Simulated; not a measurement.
# How long does r²SCAN take for C6H8Si?

C6H8Si (SMILES C#CC(=C)C(=C)[SiH3]) has 15 atoms, and is taken here as neutral and with spin multiplicity 1. A run at the r²SCAN-D4/def2-SVP level (142 basis functions) finished in 1.6 s, on 2 threads of an Intel Xeon 6975P-C (Granite Rapids). Every run below took under ten seconds.

Neighbour distances: Si–C 1.89 Å, C–C 1.20 to 1.47 Å, Si–H 1.46 to 1.47 Å, C–H 1.05 to 1.08 Å. Single points, run with an electronic-structure code. Each run used 2 threads of an Intel Xeon 6975P-C (Granite Rapids).
- r²SCAN-D4 (def2-SVP, 142 functions; no search from other starts): 1.6 s; energy −522.38284 hartree, HOMO–LUMO gap 4.03 eV
- HF (STO-3G, 47 functions): 0.20 s; energy −514.52429 hartree

No ratio is drawn from the two times, since the runs differ in settings.

The r²SCAN-D4/def2-SVP run was launched with `dft run input.yaml --threads 2 --pin off --max-ram 5220MiB --events-out events.jsonl --progress --plain --runs-dir runs`.

Each time is the wall time of a single run on a shared host, where other jobs can slow it. The times of the program are those of a development build of December 2026. Unless noted, its times include a search for a lower state from other starts. Results belong to these settings; their convergence is not shown here.
